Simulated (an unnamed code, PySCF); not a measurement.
# Timings for C4H11P: PBE, B3LYP and more

C4H11P (SMILES CCPCC) has 16 atoms, and is taken here as neutral and with spin multiplicity 1. An NMR calculation at the B3LYP/pcSseg-1 level (147 basis functions) needed 12 s in PySCF, on 1 thread of an Arm Neoverse V1. Every run below took under a minute.

Neighbour distances: C–P 1.86 Å, C–C 1.52 Å, P–H 1.43 Å, C–H 1.10 Å. NMR calculations, computed with PySCF 2.14.0 (with in-house routines). Settings: pcSseg-1 (147 functions); density fitting. Each run used 1 thread of an Arm Neoverse V1.
- LDA: 15 s; mean C shielding 163.3 ppm, mean H shielding 29.33 ppm, HOMO–LUMO gap 5.42 eV
- PBE: 18 s; mean C shielding 161.4 ppm, mean H shielding 29.72 ppm, HOMO–LUMO gap 5.57 eV
- B3LYP: 12 s; mean C shielding 160.8 ppm, mean H shielding 29.95 ppm, HOMO–LUMO gap 7.10 eV
- PBE0: 12 s; mean C shielding 167.2 ppm, mean H shielding 29.85 ppm, HOMO–LUMO gap 7.56 eV
- mPW1PW91: 12 s; mean C shielding 166.3 ppm, mean H shielding 29.91 ppm, HOMO–LUMO gap 7.62 eV

At the same numerical settings on the same kind of machine, PBE0 took about 0.67 times as long as PBE. A ratio under one can come from fewer iterations or a quieter host.

Another geometry was used too. Neighbour distances: C–P 1.86 Å, C–C 1.52 Å, P–H 1.40 Å, C–H 1.09 Å. Single point, run with the unnamed code. Settings: def2-SVP (129 functions); no search from other starts; r²SCAN-D4 on 2 threads of an AMD EPYC (Zen 3). Result: energy −500.04299 hartree.

The r²SCAN-D4/def2-SVP run was launched with `dft run input.yaml --threads 2 --pin off --max-ram 4350MiB --events-out events.jsonl --progress --plain --runs-dir runs`.

Each time is the wall time of a single run on a shared host, where other jobs can slow it. The results hold for the settings shown, and need not be converged.
